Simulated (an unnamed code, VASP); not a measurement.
# The cost of calculations on Cs2SrS2

The system is a crystal of composition Cs2SrS2. A relaxation of cell and atoms at the r²SCAN+rVV10 level (5 atoms, 6×6×6 k mesh) finished in 1.9 min in the unnamed code, on 2 threads of an Arm Neoverse V2.

Starting cell: 5 atoms, space group Immm, edges of 8.540 Å, angles of 151°, 134.5° and 54.9°, 42.87 Å³ per atom. Relaxation of cell and atoms, computed with the unnamed code. Settings: plane waves to 500 eV with PAW; a 6×6×6 k mesh; no spin polarisation. r²SCAN+rVV10 took 1.9 min on 2 threads of an Arm Neoverse V2. Result: relaxed volume 43.81 Å³/atom, gap 1.35 eV.

The cell is the same as at the start above. Single point with forces and stress, run with VASP 6.6.1. Settings: plane waves to 500 eV with PAW (Cs_sv, S, Sr_sv); a 6×6×6 k mesh; no spin polarisation; PBEsol. Result: gap 1.31 eV, pressure 0.1 GPa, largest force 0.013 eV/Å.

The r²SCAN+rVV10 run was launched with `dft run input.yaml --threads 2 --pin off --max-ram 2211MiB --backend cpu --events-out ev --progress --plain --runs-dir out`.

Each time is the wall time of a single run on a host shared with other jobs, which makes it rough. The unnamed code was a development build of December 2026, and later builds may differ in speed. Gaps are read on the k mesh, which can miss the band edges. The results hold for the settings shown, and need not be converged.
